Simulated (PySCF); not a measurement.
# The cost of calculations on C6H8O2

C6H8O2 (SMILES COCc1ccoc1) has 16 atoms, and is taken here as neutral and with spin multiplicity 1. A TDDFT calculation at the PBE0/def2-SVPD level (230 basis functions) took 32 s in PySCF, on 1 thread of an AMD EPYC 7R13 (Zen 3).

Neighbour distances: C–O 1.34 to 1.41 Å, C–C 1.36 to 1.50 Å, C–H 1.07 to 1.10 Å. TDDFT calculations with polarisability, run with PySCF 2.14.0 (with in-house routines). Settings: def2-SVPD (230 functions); density fitting.
- KT3 (6 singlets): 41 s on 1 thread of an Arm Neoverse V2; lowest singlet excitation 5.39 eV, HOMO–LUMO gap 4.89 eV
- PBE0 (6 singlets and 2 triplets; also fields on a grid): 32 s on 1 thread of an AMD EPYC 7R13 (Zen 3); lowest singlet excitation 6.27 eV, HOMO–LUMO gap 6.88 eV

No ratio is drawn from the two times, since the runs differ in hardware and settings.

Times are wall-clock times, each measured once on a shared host, where other jobs can slow it. The results hold for the settings shown, and need not be converged.
